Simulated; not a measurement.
# How long does PBE0 take for C3H9Y?

C3H9Y has 13 atoms, and is taken here with a charge of −1 and with spin multiplicity 2. A run at the PBE0-D4/def2-TZVPD level (232 basis functions) needed 9.1 s, on 4 threads of an Arm Neoverse V1, building on an earlier run. Every run below took under a minute.

Neighbour distances: Y–C 2.33 Å, C–H 1.11 to 1.12 Å. Single points, computed with an electronic-structure code. Settings: def2-TZVPD (232 functions); unrestricted; no search from other starts; core potential; started from an earlier run. Each one ran with 4 threads of an Arm Neoverse V1.

| Method | Energy (hartree) | Wall time |
| --- | --- | --- |
| PBE-D4 | −157.92476 | 5.5 s |
| r²SCAN-D4 | −158.03046 | 11 s |
| PBE0-D4 | −157.93248 | 9.1 s |

No ratio to PBE-D4 is drawn for r²SCAN-D4 or PBE0-D4, because of a start from an earlier run. The highest filled level lies above zero in at least one run, where the extra charge is then held only by the finite basis.

The PBE0-D4 run was launched with `dft run in.yaml --threads 4 --pin off --events-out ev --progress --plain --max-ram 3916MiB`.

Each time is the wall time of a single run on a shared host, where other jobs can slow it. The times of the program are those of a development build of December 2026. The results hold for the settings shown, and need not be converged.
